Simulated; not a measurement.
C5H8AlClO3: results and run times by method

C5H8AlClO3 (SMILES CC1=CC(C)=[O+][Al-]([OH])([Cl])[O]1) has 18 atoms, and is taken here as neutral and with spin multiplicity 1. A run at the CCSD(T)/def2-TZVPP level (444 basis functions) finished in 52 s, on one NVIDIA H100 GPU and 4 threads of an AMD EPYC 7R13 (Zen 3). Every run below took under a minute.

Neighbour distances include: Al–Cl 2.11 Å, Al–O 1.69 to 1.81 Å, C–O 1.28 Å, C–C 1.39 to 1.49 Å. Single points, computed with an electronic-structure code. Each one ran with one NVIDIA H100 GPU and 4 threads of an AMD EPYC 7R13 (Zen 3).

Method        Basis                       Energy (hartree)  Correlation energy (hartree)  HOMO–LUMO gap (eV)  Dipole (D)  Wall time  Notes
LDA           def2-TZVPP (444 functions)  −1118.15602       –                             3.40                –           2.5 s
BLYP-D4       def2-TZVPP (444 functions)  −1124.00795       –                             3.43                –           2.8 s
B97M-V        def2-TZVPP (444 functions)  −1123.86644       –                             3.95                –           6.0 s
r²SCAN-D4     def2-TZVPP (444 functions)  −1123.82782       –                             3.83                7.12        4.3 s      also forces
CAM-B3LYP-D4  def2-TZVPP (444 functions)  −1123.95633       –                             7.83                –           5.5 s
HSE06-D4      def2-TZVPP (444 functions)  −1123.33330       –                             4.69                –           6.0 s
PBE0-D4       def2-TZVPP (444 functions)  −1123.36925       –                             5.46                –           3.7 s
B2PLYP        def2-TZVPP (444 functions)  −1123.53417       –                             –                   –           7.0 s      18 frozen orbitals
MP2           def2-QZVPP (836 functions)  −1122.40425       −1.90142                      –                   –           9.5 s      18 frozen orbitals
RPA@PBE       def2-TZVPP (444 functions)  −1123.14864       −2.80117                      –                   –           12 s       18 frozen orbitals
CCSD(T)       def2-TZVPP (444 functions)  −1122.36019       −1.89699                      –                   –           52 s       18 frozen orbitals

No ratio to LDA/def2-TZVPP is drawn for the higher levels, because of different settings or a GPU on a shared host.

The CCSD(T)/def2-TZVPP run was launched with:
    dft run in.yaml --threads 4 --pin off --events-out ev --progress --plain --max-ram 66560MiB --backend cuda --devices 0, --max-vram 37GiB

Each time is the wall time of a single run on a host shared with other jobs, which makes it rough. Other jobs may have used the GPU too. The times of the program are those of a development build of December 2026. Unless noted, its times include a search for a lower state from other starts. Results belong to these settings; their convergence is not shown here.
